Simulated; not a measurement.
# The cost of calculations on CH3Al

CH3Al has 5 atoms, and is taken here as neutral and with spin multiplicity 3, which need not be its ground state. A run at the CCSDT(Q)/cc-pVTZ level (106 basis functions) finished in 33 s, on one NVIDIA H100 GPU and 2 threads of an AMD EPYC 7R13 (Zen 3).

Neighbour distances: Al–C 1.89 Å, Al–H 1.58 Å, C–H 1.08 Å. Single points, computed with an electronic-structure code.

| Method | Basis | Energy (hartree) | Correlation energy (hartree) | Wall time | Hardware | Notes |
| --- | --- | --- | --- | --- | --- | --- |
| PBE | cc-pVTZ (106 functions) | −282.01091 | – | 17 s | 1 × NVIDIA H100 + 2 threads, AMD EPYC 7R13 (Zen 3) | unrestricted |
| r²SCAN | cc-pVTZ (106 functions) | −282.16438 | – | 19 s | 1 × NVIDIA H100 + 2 threads, AMD EPYC 7R13 (Zen 3) | unrestricted |
| HF | cc-pVTZ (106 functions) | −281.45926 | – | 1.5 s | 1 thread, AMD EPYC 7R13 (Zen 3) | unrestricted |
| B3LYP | cc-pVTZ (106 functions) | −282.24263 | – | 8.0 s | 1 × NVIDIA H100 + 2 threads, AMD EPYC 7R13 (Zen 3) | unrestricted |
| PBE0 | cc-pVTZ (106 functions) | −282.04677 | – | 9.0 s | 1 × NVIDIA H100 + 2 threads, AMD EPYC 7R13 (Zen 3) | unrestricted |
| ωB97M-V | cc-pVTZ (106 functions) | −282.17027 | – | 8.5 s | 1 × NVIDIA H100 + 2 threads, AMD EPYC 7R13 (Zen 3) | unrestricted |
| PBE-QIDH | cc-pVTZ (106 functions) | −281.95203 | – | 5.5 s | 1 × NVIDIA H100 + 2 threads, AMD EPYC 7R13 (Zen 3) | 6 frozen orbitals; unrestricted |
| MP2 | cc-pVDZ (47 functions) | −281.58712 | −0.15840 | 2.2 s | 1 thread, Intel Xeon Platinum 8259CL (Cascade Lake) | 6 frozen orbitals; restricted open-shell; also forces |
| RPA@PBE | cc-pVTZ (106 functions) | −281.83763 | −0.40079 | 10 s | 1 × NVIDIA H100 + 2 threads, AMD EPYC 7R13 (Zen 3) | 6 frozen orbitals; unrestricted |
| CCSD(T) | cc-pVTZ (106 functions) | −281.68917 | −0.22990 | 15 s | 1 × NVIDIA H100 + 2 threads, AMD EPYC 7R13 (Zen 3) | 6 frozen orbitals; unrestricted |
| CCSDT(Q) | cc-pVTZ (106 functions) | −281.69039 | −0.23112 | 33 s | 1 × NVIDIA H100 + 2 threads, AMD EPYC 7R13 (Zen 3) | 6 frozen orbitals; unrestricted |
| full CI | STO-3G (17 functions) | −278.12072 | – | 1.2 s | 1 thread, Intel Xeon Platinum 8259CL (Cascade Lake) | 6 frozen orbitals; restricted open-shell; also forces |

No ratio to PBE/cc-pVTZ is drawn for the higher levels, because of different hardware or settings or searches for a lower state. CCSDT(Q)/cc-pVTZ lies 1.22 millihartree below CCSD(T)/cc-pVTZ. A busy host probably lengthened several of these runs.

Another geometry was used too. Neighbour distances: Al–C 1.89 Å, Al–H 1.57 to 1.66 Å, C–H 1.18 Å. The geometry need not be a minimum. Single points, computed with an electronic-structure code. Each run used 1 thread of an Intel Xeon Platinum 8259CL (Cascade Lake).

| Method | Basis | Energy (hartree) | Wall time | Notes |
| --- | --- | --- | --- | --- |
| PBE | cc-pVDZ (47 functions) | −281.98040 | 1.2 s | unrestricted |
| SC-NEVPT2(4,7) | 6-31G* (40 functions) | −281.54498 | 1.1 s | frozen core; restricted open-shell; no search from other starts |

No cost ratio is given, since the runs differ in settings.

The CCSDT(Q)/cc-pVTZ run was launched with `dft run in.yaml --threads 2 --pin off --events-out ev --progress --plain --max-ram 24576MiB --backend cuda --devices 0, --max-vram 18GiB`.

Times are wall-clock times, each measured once on a shared host, where other jobs can slow it. Other jobs may have used the GPU too. The times of the program are those of a development build of December 2026. Unless noted, its times include a search for a lower state from other starts. Results belong to these settings; their convergence is not shown here.
